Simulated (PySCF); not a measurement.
What mPW1PW91 and B3LYP cost for C6H7NOSi

C6H7NOSi (SMILES C#CC#C[SiH2]CC(N)=O) has 16 atoms, and is taken here as neutral and with spin multiplicity 1. A run at the B3LYP/def2-SVP level (165 basis functions) finished in 8.8 s in PySCF, on 1 thread of an Arm Neoverse V2.

Neighbour distances include: Si–C 1.85 to 1.91 Å, C–O 1.22 Å, C–N 1.35 Å, C–C 1.21 to 1.50 Å. NMR calculation, run with PySCF 2.14.0 (with in-house routines). Settings: pcSseg-1 (195 functions); density fitting; continuum solvent, tetrahydrofuran. mPW1PW91 took 22 s on 1 thread of an Arm Neoverse V2. Result: mean C shielding 96.8 ppm, mean H shielding 27.95 ppm, HOMO–LUMO gap 6.43 eV.

The geometry is the same as above. Single point, run with PySCF 2.14.0 (with in-house routines). Settings: def2-SVP (165 functions); density fitting; continuum solvent, tetrahydrofuran. B3LYP took 8.8 s on 1 thread of an Arm Neoverse V2. Result: energy −651.89948 hartree, HOMO–LUMO gap 6.00 eV, dipole 5.15 D.

Times are wall-clock times, each measured once on a shared host, where other jobs can slow it. The results hold for the settings shown, and need not be converged.
